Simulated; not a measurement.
# CH7SbSi: results and run times by method

CH7SbSi (SMILES C[SiH2][SbH2]) has 10 atoms, and is taken here as neutral and with spin multiplicity 1. A run at the CCSD(T)/def2-SVP level (93 basis functions) finished in 3.3 s, on 2 threads of an Intel Xeon 6975P-C (Granite Rapids). Every run below took under ten seconds.

Neighbour distances include: Si–Sb 2.59 Å, Si–C 1.88 Å, Sb–H 1.72 Å, Si–H 1.50 Å. Single points, computed with an electronic-structure code. Settings: core potential. Hardware for each run: 2 threads of an Intel Xeon 6975P-C (Granite Rapids).

| Method | Basis | Energy (hartree) | Correlation energy (hartree) | HOMO–LUMO gap (eV) | Dipole (D) | Wall time | Notes |
| --- | --- | --- | --- | --- | --- | --- | --- |
| PBE0 | def2-TZVPD (199 functions) | −571.91695 | – | 6.67 | 0.77 | 3.3 s | also forces |
| MP2 | def2-TZVPP (221 functions) | −570.83108 | −0.66889 | – | – | 2.7 s | 10 frozen orbitals |
| CCSD(T) | def2-SVP (93 functions) | −570.44857 | −0.44292 | – | – | 3.3 s | 10 frozen orbitals |

No ratio to PBE0/def2-TZVPD is drawn for MP2/def2-TZVPP or CCSD(T)/def2-SVP, since the runs differ in settings.

Another geometry was used too. Neighbour distances include: Si–Sb 2.54 Å, Si–C 1.90 Å, Sb–H 1.69 Å, Si–H 1.47 Å. Single point, run with an electronic-structure code. Settings: def2-SVP (93 functions); no search from other starts; core potential. r²SCAN-D4 took 0.78 s on 2 threads of an Intel Xeon 6975P-C (Granite Rapids). Result: energy −571.96976 hartree, HOMO–LUMO gap 5.67 eV.

The CCSD(T)/def2-SVP run was launched with `dft run input.yaml --threads 2 --pin off --max-ram 5220MiB --events-out events.jsonl --progress --plain --runs-dir runs`.

Times are wall-clock times, each measured once on a shared host, where other jobs can slow it. The times of the program are those of a development build of December 2026. Unless noted, its times include a search for a lower state from other starts. The results hold for the settings shown, and need not be converged.
